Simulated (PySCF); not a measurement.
# How long does PBE0 take for C8H10N2?

C8H10N2 (SMILES C=Cc1ccnn1C1CC1) has 20 atoms, and is taken here as neutral and with spin multiplicity 1. An NMR calculation at the PBE0/pcSseg-1 level (220 basis functions) finished in 38 s in PySCF, on 1 thread of an Arm Neoverse V1. Every run below took under a minute.

Neighbour distances: N–N 1.33 Å, C–N 1.33 to 1.43 Å, C–C 1.34 to 1.50 Å, C–H 1.09 to 1.10 Å. NMR calculations, computed with PySCF 2.14.0 (with in-house routines). Settings: pcSseg-1 (220 functions); density fitting. Each one ran with 1 thread of an Arm Neoverse V1.

| Method | Mean C shielding (ppm) | Mean H shielding (ppm) | HOMO–LUMO gap (eV) | Wall time | Notes |
| --- | --- | --- | --- | --- | --- |
| B97-2 | 98.7 | 27.45 | 5.23 | 35 s |  |
| PBE0 | 97.1 | 27.09 | 5.61 | 38 s | continuum solvent, water |

No ratio is drawn from the two times, since the runs differ in settings.

Each time is the wall time of a single run on a shared host, where other jobs can slow it. The results hold for the settings shown, and need not be converged.
